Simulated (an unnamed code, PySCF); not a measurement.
# What r²SCAN and CCSD(T) cost for C5H6O

C5H6O (SMILES C=CC(=C)C=O) has 12 atoms, and is taken here as neutral and with spin multiplicity 1. A run at the CCSD(T)/def2-SVP level (114 basis functions) needed 21 s in the unnamed code, on 2 threads of an Arm Neoverse V1.

Neighbour distances: C–O 1.20 Å, C–C 1.34 to 1.49 Å, C–H 1.09 to 1.12 Å. Single points, run with the unnamed code. Each run used 2 threads of an Arm Neoverse V1.

| Method | Basis | Energy (hartree) | Correlation energy (hartree) | Wall time | Notes |
| --- | --- | --- | --- | --- | --- |
| MP2 | def2-TZVPP (270 functions) | −268.77327 | −1.02339 | 10 s | 6 frozen orbitals |
| CCSD(T) | def2-SVP (114 functions) | −268.36285 | −0.91782 | 21 s | 6 frozen orbitals |

No ratio is drawn from the two times, since the runs differ in settings.

Another geometry was used too. Neighbour distances: C–O 1.20 Å, C–C 1.33 to 1.48 Å, C–H 1.08 to 1.10 Å. TDDFT calculation with polarisability, computed with PySCF 2.14.0 (with in-house routines). Settings: def2-SVPD (171 functions); density fitting; continuum solvent, acetone; B3LYP (6 singlets and 5 triplets; Tamm–Dancoff). Result: lowest singlet excitation 3.65 eV, HOMO–LUMO gap 4.64 eV.

Neighbour distances: C–O 1.20 Å, C–C 1.33 to 1.48 Å, C–H 1.08 to 1.10 Å. Single point, run with the unnamed code. Settings: def2-SVP (114 functions); no search from other starts. r²SCAN-D4 took 2.6 s on 2 threads of an Arm Neoverse V1. Result: energy −268.94938 hartree, HOMO–LUMO gap 3.32 eV.

The CCSD(T)/def2-SVP run was launched with `dft run input.yaml --threads 2 --pin off --max-ram 5220MiB --events-out events.jsonl --progress --plain --runs-dir runs`.

Times are wall-clock times, each measured once on a shared host, where other jobs can slow it. The unnamed code was a development build of December 2026, and later builds may differ in speed. Unless noted, its times include a search for a lower state from other starts. Results belong to these settings; their convergence is not shown here.
